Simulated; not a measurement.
# Timings for CH7LiOSi2: HF and r²SCAN

CH7LiOSi2 (SMILES [Li][CH2][SiH2]O[SiH3]) has 12 atoms, and is taken here as neutral and with spin multiplicity 1. A run at the r²SCAN-D4/def2-SVP level (108 basis functions) needed 2.1 s, on 2 threads of an Intel Xeon at 2.7 GHz.

Neighbour distances include: Si–O 1.60 to 1.64 Å, Si–C 1.86 Å, Li–C 1.94 Å, Si–H 1.47 Å. Single points, run with an electronic-structure code. Each run used 2 threads of an Intel Xeon at 2.7 GHz.

| Method | Basis | Energy (hartree) | Wall time | Notes |
| --- | --- | --- | --- | --- |
| r²SCAN-D4 | def2-SVP (108 functions) | −703.69809 | 2.1 s | no search from other starts |
| HF | STO-3G (40 functions) | −693.85645 | 0.29 s |  |

No cost ratio is given, since the runs differ in settings.

The r²SCAN-D4/def2-SVP run was launched with `dft run input.yaml --threads 2 --pin off --max-ram 4350MiB --events-out events.jsonl --progress --plain --runs-dir runs`.

Each time is the wall time of a single run on a shared host, where other jobs can slow it. The times of the program are those of a development build of December 2026. Unless noted, its times include a search for a lower state from other starts. Results belong to these settings; their convergence is not shown here.
